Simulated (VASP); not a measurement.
# Timings for Na2F: PBE and HSE06

The system is a crystal of composition Na2F. A run at the HSE06 level (3 atoms, 3×3×3 k mesh) finished in 2.4 min in VASP, with 1 MPI rank on an Intel Xeon.

Cell: 3 atoms, space group Fm-3m, edges of 4.680 Å, angles of 60°, 24.16 Å³ per atom. Single points with fields on a grid, computed with VASP 6.6.1. Settings: no spin polarisation.
- PBE (plane waves to 600 eV with PAW (F, Na_pv); 7×7×7 mesh): 25 s with 1 MPI rank on an AMD EPYC (Zen 5); no gap, pressure −2.6 GPa
- HSE06 (plane waves to 520 eV with PAW (F, Na_pv); 3×3×3 mesh): 2.4 min with 1 MPI rank on an Intel Xeon; no gap, pressure −2.9 GPa

No ratio is drawn from the two times, since the runs differ in hardware and settings. The time of HSE06 includes a first step with PBE, which took 5.3 s.

Each step of the HSE06 run was launched with `mpirun -np 1 vasp_std > vasp.out`.

Each time is the wall time of a single run on a host shared with other jobs, which makes it rough. The 3×3×3 mesh is coarse, and a denser one would cost more. Results belong to these settings; their convergence is not shown here.
